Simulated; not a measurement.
# What PBE and CCSDT(Q) cost for CH2Mo

CH2Mo has 4 atoms, and is taken here with a charge of +1 and with spin multiplicity 2. A run at the CCSDT(Q)/def2-SVP level (55 basis functions) finished in 12 min, on 1 thread of an Arm Neoverse N1.

Neighbour distances: Mo–C 1.87 Å, C–H 1.10 Å. Single points, computed with an electronic-structure code. Settings: def2-SVP (55 functions); core potential. Each one ran with 1 thread of an Arm Neoverse N1.

| Method | Energy (hartree) | Correlation energy (hartree) | Wall time | Notes |
| --- | --- | --- | --- | --- |
| PBE | −107.00624 | – | 65 s | unrestricted |
| r²SCAN | −107.04461 | – | 95 s | unrestricted |
| HF | −106.17758 | – | 19 s | unrestricted |
| B3LYP | −107.06429 | – | 39 s | unrestricted |
| PBE0 | −106.97748 | – | 28 s | unrestricted |
| ωB97M-V | −106.91512 | – | 3.3 min | unrestricted |
| B2PLYP | −106.80323 | – | 83 s | 5 frozen orbitals; unrestricted |
| RPA@PBE | −106.55275 | −0.42692 | 72 s | 5 frozen orbitals; unrestricted |
| SC-NEVPT2(9,9) | −106.37820 | – | 82 s | frozen core; restricted open-shell |
| CCSD(T) | −106.41082 | −0.28886 | 1.7 min | 5 frozen orbitals; restricted open-shell |
| CCSDT(Q) | −106.41422 | −0.29227 | 12 min | 5 frozen orbitals; restricted open-shell |

No ratio to PBE is drawn for the higher levels, because of different settings or searches for a lower state. ⟨S²⟩ of the unrestricted determinant reaches 2.40, against 0.75 for a pure spin state. CCSDT(Q) lies 3.40 millihartree below CCSD(T). The T1 diagnostic reaches 0.056, so coupled cluster is less dependable here than usual.

The CCSDT(Q) run was launched with `dft run in.yaml --threads 1 --pin off --events-out ev --progress --plain --max-ram 2393MiB`.

Each time is the wall time of a single run on a shared host, where other jobs can slow it. The program was a development build of December 2026, and later builds may differ in speed. Unless noted, its times include a search for a lower state from other starts. The results hold for the settings shown, and need not be converged.
